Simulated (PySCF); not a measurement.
# C3H5S at 7 levels of theory: results, times and hardware

C3H5S (SMILES [CH2]C(C)=S) has 9 atoms, and is taken here as neutral and with spin multiplicity 2. A run at the PBE0-D3(BJ)/def2-TZVP level (160 basis functions) took 8.4 s in PySCF, on 1 thread of an Arm Neoverse V1.

Neighbour distances: C–S 1.71 Å, C–C 1.37 to 1.50 Å, C–H 1.09 to 1.10 Å. Single points, computed with PySCF 2.14.0 (with in-house routines). Settings: def2-TZVP (160 functions); unrestricted; density fitting. Each one ran with 1 thread of an Arm Neoverse V1.

| Method | Energy (hartree) | Dipole (D) | Wall time |
| --- | --- | --- | --- |
| BLYP-D3(BJ) | −515.47798 | 2.36 | 12 s |
| PBE-D3(BJ) | −515.19537 | 2.39 | 13 s |
| TPSS-D3(BJ) | −515.57779 | 2.46 | 28 s |
| HF | −514.06685 | 2.12 | 3.7 s |
| B97-2 | −515.50707 | 2.42 | 8.8 s |
| PBE0-D3(BJ) | −515.24163 | 2.38 | 8.4 s |
| ωB97X-D3(BJ) | −515.59292 | 2.36 | 11 s |

On like hardware and at like settings, PBE0-D3(BJ) took about 0.67 times as long as PBE-D3(BJ). A ratio under one can come from fewer iterations or a quieter host. No ratio to PBE-D3(BJ) is drawn for TPSS-D3(BJ), since the runs differ in settings. ⟨S²⟩ of the unrestricted determinant reaches 0.97, against 0.75 for a pure spin state.

Each time is the wall time of a single run on a host shared with other jobs, which makes it rough. Results belong to these settings; their convergence is not shown here.
